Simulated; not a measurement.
# C4H8BF: results and run times by method

C4H8BF (SMILES BCC=C(C)F) has 14 atoms, and is taken here as neutral and with spin multiplicity 1. A geometry optimisation at the B3LYP-D4/STO-3G level (38 basis functions) took 2.2 min, on 1 thread of an Arm Neoverse V1. Every run below took under five minutes.

Neighbour distances at the start include: C–F 1.42 Å, C–C 1.37 to 1.47 Å, B–C 1.58 Å, C–H 1.07 to 1.13 Å. Geometry optimisations, computed with an electronic-structure code.

| Method | Basis | Energy (hartree) | Dipole (D) | Wall time | Hardware | Notes |
| --- | --- | --- | --- | --- | --- | --- |
| PBE-D4 | def2-SVP (124 functions) | −281.33594 | 2.87 | 22 s | 4 threads, Arm Neoverse V2 |  |
| B3LYP-D4 | STO-3G (38 functions) | −278.26204 | 2.65 | 2.2 min | 1 thread, Arm Neoverse V1 | unrestricted |

No ratio is drawn from the two times, since the runs differ in hardware and settings.

The B3LYP-D4/STO-3G run was launched with `dft run input.yaml --threads 1 --pin off --max-ram 2048MiB --backend cpu --events-out ev --progress --plain --runs-dir out`.

Times are wall-clock times, each measured once on a shared host, where other jobs can slow it. The program was a development build of December 2026, and later builds may differ in speed. Unless noted, its times include a search for a lower state from other starts. Results belong to these settings; their convergence is not shown here.
